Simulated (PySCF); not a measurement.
The cost of calculations on C5H10F3PSe

C5H10F3PSe (SMILES CCCP(C)(=[Se])C(F)(F)F) has 20 atoms, and is taken here as neutral and with spin multiplicity 1. An NMR calculation at the PBE0/pcSseg-1 level (251 basis functions) took 1.7 min in PySCF, on 1 thread of an Arm Neoverse N1. Every run below took under five minutes.

Neighbour distances include: P–Se 2.08 Å, C–P 1.82 to 1.90 Å, C–F 1.33 to 1.34 Å, C–C 1.52 Å. NMR calculations, run with PySCF 2.14.0 (with in-house routines). Settings: pcSseg-1 (251 functions); density fitting. Each run used 1 thread of an Arm Neoverse N1.

Method  Mean C shielding (ppm)  Mean H shielding (ppm)  HOMO–LUMO gap (eV)  Wall time  Notes
PBE0    140.3                   29.61                   7.07                1.7 min    continuum solvent, water
WP04    125.8                   30.08                   5.71                1.7 min

No ratio is drawn from the two times, since the runs differ in settings.

Each time is the wall time of a single run on a shared host, where other jobs can slow it. The results hold for the settings shown, and need not be converged.
